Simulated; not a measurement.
What LDA and CCSD(T) cost for C2H4Zn

C2H4Zn (SMILES C=[CH][ZnH]) has 7 atoms, and is taken here as neutral and with spin multiplicity 1. A run at the CCSD(T)/def2-TZVPP level (182 basis functions) took 53 s, on 2 threads of an Arm Neoverse V1. Every run below took under a minute.

Neighbour distances: Zn–C 1.93 Å, C–C 1.33 Å, Zn–H 1.54 Å, C–H 1.09 Å. Single points, run with an electronic-structure code. Each run used 2 threads of an Arm Neoverse V1.

Method     Basis                       Energy (hartree)  Correlation energy (hartree)  HOMO–LUMO gap (eV)  Dipole (D)  Wall time  Notes
LDA        def2-TZVPP (182 functions)  −1854.34551       –                             4.60                –           1.4 s
revPBE-D4  def2-TZVPP (182 functions)  −1857.86431       –                             4.79                –           2.2 s
B97M-V     def2-TZVPP (182 functions)  −1857.63887       –                             5.19                –           10 s
r²SCAN-D4  def2-TZVPP (182 functions)  −1857.92660       –                             5.23                0.47        5.5 s      also forces
BHLYP-D4   def2-TZVPP (182 functions)  −1857.90136       –                             8.56                –           3.1 s
HSE06-D4   def2-TZVPP (182 functions)  −1857.63641       –                             6.01                –           3.2 s
PBE0-D4    def2-TZVPP (182 functions)  −1857.64331       –                             6.78                –           3.0 s
PBE-QIDH   def2-TZVPP (182 functions)  −1857.37949       –                             –                   –           5.5 s      11 frozen orbitals
MP2        def2-QZVPP (334 functions)  −1856.78551       −0.89979                      –                   –           16 s       11 frozen orbitals
RPA@PBE    def2-TZVPP (182 functions)  −1856.99405       −1.20994                      –                   –           4.8 s      11 frozen orbitals
CCSD(T)    def2-TZVPP (182 functions)  −1856.69125       −0.85026                      –                   –           53 s       11 frozen orbitals

With matching settings and hardware, PBE-QIDH/def2-TZVPP took about 4.1 times as long as LDA/def2-TZVPP, RPA@PBE/def2-TZVPP about 3.5 times and CCSD(T)/def2-TZVPP about 39 times. No ratio to LDA/def2-TZVPP is drawn for r²SCAN-D4/def2-TZVPP or MP2/def2-QZVPP, since the runs differ in settings.

The CCSD(T)/def2-TZVPP run was launched with:
    dft run in.yaml --threads 2 --pin off --events-out ev --progress --plain --max-ram 4352MiB

Each time is the wall time of a single run on a shared host, where other jobs can slow it. The times of the program are those of a development build of December 2026. Unless noted, its times include a search for a lower state from other starts. The results hold for the settings shown, and need not be converged.
